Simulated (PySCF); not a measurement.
C5H3F3O2 at 3 levels of theory: results, times and hardware

C5H3F3O2 (SMILES Oc1ccc(C(F)(F)F)o1) has 13 atoms, and is taken here as neutral and with spin multiplicity 1. An NMR calculation at the PBE0/pcSseg-1 level (185 basis functions) needed 25 s in PySCF, on 1 thread of an Intel Xeon Platinum 8488C (Sapphire Rapids). Every run below took under a minute.

Neighbour distances include: C–F 1.34 to 1.35 Å, C–O 1.33 to 1.36 Å, C–C 1.36 to 1.49 Å, O–H 0.97 Å. NMR calculations with field gradients, computed with PySCF 2.14.0 (with in-house routines). Settings: density fitting.

Method   Basis                     Mean C shielding (ppm)  Mean H shielding (ppm)  HOMO–LUMO gap (eV)  Wall time  Hardware                                               Notes
HCTH407  cc-pVDZ (155 functions)   76.2                    26.40                   4.37                34 s       1 thread, Intel Xeon Platinum 8488C (Sapphire Rapids)  also a triplet excitation
PBE      6-311G** (198 functions)  60.4                    26.48                   4.32                46 s       1 thread, Arm Neoverse V1                              also a triplet excitation
PBE0     pcSseg-1 (185 functions)  58.3                    25.79                   6.36                25 s       1 thread, Intel Xeon Platinum 8488C (Sapphire Rapids)

No ratio to PBE/6-311G** is drawn for PBE0/pcSseg-1, since the runs differ in hardware and settings.

Each time is the wall time of a single run on a shared host, where other jobs can slow it. Results belong to these settings; their convergence is not shown here.
